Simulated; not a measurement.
# What PBE and CCSD(T) cost for Si2H3OF

Si2H3OF has 7 atoms, and is taken here as neutral and with spin multiplicity 1. A run at the CCSD(T)/def2-TZVPP level (188 basis functions) took 64 s, on 2 threads of an Arm Neoverse V2.

Neighbour distances include: Si–Si 2.35 Å, Si–F 1.71 Å, Si–O 1.97 Å, Si–H 1.64 Å. Single points, computed with an electronic-structure code. Settings: def2-TZVPP (188 functions). Each one ran with 2 threads of an Arm Neoverse V2.
- PBE-D4: 2.4 s; energy −755.46851 hartree
- r²SCAN-D4: 4.9 s; energy −755.79357 hartree
- B3LYP-D4: 3.4 s; energy −755.98011 hartree
- PBE0-D4: 3.6 s; energy −755.51275 hartree, HOMO–LUMO gap 3.60 eV
- ωB97M-V: 11 s; energy −755.84409 hartree
- CCSD(T) (12 frozen orbitals): 64 s; energy −754.75614 hartree, correlation energy −0.78884 hartree

On like hardware and at like settings, r²SCAN-D4 took about 2.1 times as long as PBE-D4, ωB97M-V about 4.6 times and CCSD(T) about 27 times.

The CCSD(T) run was launched with `dft run in.yaml --threads 2 --pin off --events-out ev --progress --plain --max-ram 4352MiB`.

Times are wall-clock times, each measured once on a shared host, where other jobs can slow it. The program was a development build of December 2026, and later builds may differ in speed. Unless noted, its times include a search for a lower state from other starts. The results hold for the settings shown, and need not be converged.
